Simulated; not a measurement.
What HF and r²SCAN cost for CHOSSn

CHOSSn (SMILES O=[CH][Sn]=[S]) has 5 atoms, and is taken here as neutral and with spin multiplicity 2. A run at the r²SCAN-D4/def2-SVP level (77 basis functions) finished in 9.9 s, on 1 thread of an AMD EPYC (Zen 3). Every run below took under a minute.

Neighbour distances: Sn–S 2.29 Å, Sn–C 2.40 Å, C–O 1.19 Å, C–H 1.11 Å. Single points, run with an electronic-structure code. Settings: unrestricted. Hardware for each run: 1 thread of an AMD EPYC (Zen 3).

Method     Basis                    Energy (hartree)  Wall time  Notes
r²SCAN-D4  def2-SVP (77 functions)  −726.18497        9.9 s      no search from other starts; core potential
HF         STO-3G (47 functions)    −6468.24230       37 s

No cost ratio is given, since the runs differ in settings. ⟨S²⟩ of the unrestricted determinant reaches 1.08, against 0.75 for a pure spin state.

The r²SCAN-D4/def2-SVP run was launched with:
    dft run input.yaml --threads 1 --pin off --max-ram 2610MiB --events-out events.jsonl --progress --plain --runs-dir runs

Times are wall-clock times, each measured once on a host shared with other jobs, which makes it rough. The program was a development build of December 2026, and later builds may differ in speed. Unless noted, its times include a search for a lower state from other starts. The results hold for the settings shown, and need not be converged.
